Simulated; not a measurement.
# Timings for HgGeI4: PBE and r²SCAN

The system is a crystal of composition HgGeI4. A run at the r²SCAN level (6 atoms, 6×6×2 k mesh) needed 56 s, on 1 thread of an AMD EPYC 7571. Every run below took under five minutes.

Starting cell: 6 atoms, space group P-3m1, edges of 5.313, 5.313 and 9.456 Å, angles of 90°, 90° and 120°, 38.53 Å³ per atom. Relaxation of cell and atoms, run with an electronic-structure code. Settings: plane waves to 420 eV with PAW; a 3×3×2 k mesh; no spin polarisation. PBE took 2.1 min on 1 thread of an AMD EPYC 7571. Result: relaxed volume 52.05 Å³/atom, no gap.

Another cell: 6 atoms, space group P-3m1, edges of 4.344, 4.344 and 15.294 Å, angles of 90°, 90° and 120°, 41.65 Å³ per atom. Single point with forces and stress, computed with an electronic-structure code. Settings: plane waves to 500 eV with PAW; a 6×6×2 k mesh; no spin polarisation. r²SCAN took 56 s on 1 thread of an AMD EPYC 7571. Result: gap 1.46 eV, pressure −0.7 GPa, largest force 0.090 eV/Å.

The r²SCAN run was launched with `dft run input.yaml --threads 1 --pin off --max-ram 2560MiB --backend cpu --events-out ev --progress --plain --runs-dir out`.

Times are wall-clock times, each measured once on a shared host, where other jobs can slow it. The program was a development build of December 2026, and later builds may differ in speed. Gaps are read on the k mesh, which can miss the band edges. The 3×3×2 mesh is coarse, and a denser one would cost more. Results belong to these settings; their convergence is not shown here.
